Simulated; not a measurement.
# C4H4N2OS at 3 levels of theory: results, times and hardware

C4H4N2OS (SMILES O=Cc1cnn(S)c1) has 12 atoms, and is taken here as neutral and with spin multiplicity 1. A run at the CCSD(T)/def2-SVP level (136 basis functions) needed 47 s, on 2 threads of an Arm Neoverse V1. Every run below took under a minute.

Neighbour distances include: N–S 1.73 Å, C–O 1.21 Å, N–N 1.34 Å, C–N 1.32 to 1.34 Å. Single points, run with an electronic-structure code. Hardware for each run: 2 threads of an Arm Neoverse V1.

| Method | Basis | Energy (hartree) | Correlation energy (hartree) | Wall time | Notes |
| --- | --- | --- | --- | --- | --- |
| MP2 | def2-TZVPP (315 functions) | −736.59391 | −1.42784 | 16 s | 12 frozen orbitals |
| CCSD(T) | def2-SVP (136 functions) | −735.87593 | −1.23662 | 47 s | 12 frozen orbitals |

No cost ratio is given, since the runs differ in settings.

Another geometry was used too. Neighbour distances include: N–S 1.71 Å, C–O 1.20 Å, N–N 1.34 Å, C–N 1.31 to 1.34 Å. Single point, run with an electronic-structure code. Settings: def2-SVP (136 functions); no search from other starts. r²SCAN-D4 took 3.6 s on 2 threads of an Arm Neoverse V1. Result: energy −737.10821 hartree, HOMO–LUMO gap 3.92 eV.

The CCSD(T)/def2-SVP run was launched with `dft run input.yaml --threads 2 --pin off --max-ram 5220MiB --events-out events.jsonl --progress --plain --runs-dir runs`.

Times are wall-clock times, each measured once on a shared host, where other jobs can slow it. The times of the program are those of a development build of December 2026. Unless noted, its times include a search for a lower state from other starts. Results belong to these settings; their convergence is not shown here.
